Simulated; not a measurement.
The cost of calculations on KInSiH4OCl

KInSiH4OCl has 9 atoms, and is taken here with a charge of +1 and with spin multiplicity 1. A run at the CCSD(T)/def2-SVP level (120 basis functions) finished in 18 s, on 2 threads of an Arm Neoverse V2.

Neighbour distances include: In–Cl 2.74 Å, In–O 2.50 Å, K–Cl 2.86 Å, Si–O 1.71 Å. Single points, run with an electronic-structure code. Settings: core potential. Hardware for each run: 2 threads of an Arm Neoverse V2.

Method   Basis                       Energy (hartree)  Correlation energy (hartree)  HOMO–LUMO gap (eV)  Wall time  Notes
PBE0     def2-TZVPD (257 functions)  −1616.90080       –                             6.03                16 s       also forces
MP2      def2-TZVPP (254 functions)  −1615.06615       −0.99209                      –                   8.4 s      20 frozen orbitals
CCSD(T)  def2-SVP (120 functions)    −1614.24381       −0.60153                      –                   18 s       20 frozen orbitals

No ratio to PBE0/def2-TZVPD is drawn for MP2/def2-TZVPP or CCSD(T)/def2-SVP, since the runs differ in settings.

Another geometry was used too. Neighbour distances include: In–Cl 2.57 Å, In–O 2.58 Å, K–Cl 2.72 Å, Si–O 1.67 Å. Single point, run with an electronic-structure code. Settings: def2-SVP (120 functions); no search from other starts; core potential. r²SCAN-D4 took 3.3 s on 2 threads of an Arm Neoverse V2. Result: energy −1616.93247 hartree.

The CCSD(T)/def2-SVP run was launched with:
    dft run input.yaml --threads 2 --pin off --max-ram 4350MiB --events-out events.jsonl --progress --plain --runs-dir runs

Times are wall-clock times, each measured once on a shared host, where other jobs can slow it. The times of the program are those of a development build of December 2026. Unless noted, its times include a search for a lower state from other starts. Results belong to these settings; their convergence is not shown here.
